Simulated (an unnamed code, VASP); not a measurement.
# Timings for B4Sb3N: PBE, HSE06 and more

The system is a crystal of composition B4Sb3N. A run at the HSE06 level (8 atoms, 4×2×4 k mesh) took 50 s in the unnamed code, on 4 threads of an Intel Xeon 6975P-C (Granite Rapids).

Cell: 8 atoms, space group Pmm2, edges of 3.525, 7.029 and 4.803 Å, angles of 90°, 14.87 Å³ per atom. Single points with forces, stress and bands on a path, computed with the unnamed code. Settings: no spin polarisation. Each one ran with 4 threads of an Intel Xeon 6975P-C (Granite Rapids).

| Method | Basis | k mesh | Gap (eV) | Pressure (GPa) | Largest force (eV/Å) | Wall time |
| --- | --- | --- | --- | --- | --- | --- |
| PBE | PAW, 420 eV | 8×4×6 | none | 1.3 | 0.205 | 7.1 s |
| r²SCAN | PAW, 500 eV | 8×4×6 | none | 0.0 | 0.026 | 8.8 s |
| HSE06 | PAW, 420 eV | 4×2×4 | 0.39 | −2.0 | 0.089 | 50 s |

No ratio to PBE is drawn for r²SCAN or HSE06, since the runs differ in settings.

Starting cell: 8 atoms, space group Pmm2, edges of 3.531, 7.062 and 4.817 Å, angles of 90°, 15.02 Å³ per atom. Relaxation of cell and atoms, run with VASP 6.6.1. Settings: plane waves to 660 eV with PAW (B, N, Sb); a 6×4×6 k mesh; no spin polarisation; r²SCAN. Result: relaxed volume 14.93 Å³/atom, no gap.

r²SCAN includes a first relaxation with PBE.

The HSE06 run was launched with `dft run input.yaml --threads 4 --pin off --max-ram 6451MiB --backend cpu --events-out ev --progress --plain --runs-dir out`.

Times are wall-clock times, each measured once on a shared host, where other jobs can slow it. The times of the unnamed code are those of a development build of December 2026. Gaps are read on the k mesh, which can miss the band edges. Results belong to these settings; their convergence is not shown here.
